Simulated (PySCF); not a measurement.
Timings for C3H3LiNO: ωB97X and PBE0

C3H3LiNO has 9 atoms, and is taken here with a charge of +1 and with spin multiplicity 1. An NMR calculation at the PBE0/pcSseg-1 level (112 basis functions) needed 10 s in PySCF, on 1 thread of an Arm Neoverse N1. Every run below took under a minute.

Neighbour distances include: C–O 1.25 Å, C–N 1.33 Å, C–C 1.21 to 1.44 Å, Li–O 1.72 Å. NMR calculation, run with PySCF 2.14.0 (with in-house routines). Settings: pcSseg-1 (112 functions); density fitting. PBE0 took 10 s on 1 thread of an Arm Neoverse N1. Result: mean C shielding 73.2 ppm, mean H shielding 25.82 ppm, HOMO–LUMO gap 6.97 eV.

The geometry is the same as above. Single point, run with PySCF 2.14.0 (with in-house routines). Settings: def2-TZVP (187 functions); density fitting. ωB97X-D3(BJ) took 14 s on 1 thread of an Arm Neoverse N1. Result: energy −253.58214 hartree, HOMO–LUMO gap 11.53 eV.

Each time is the wall time of a single run on a host shared with other jobs, which makes it rough. Results belong to these settings; their convergence is not shown here.
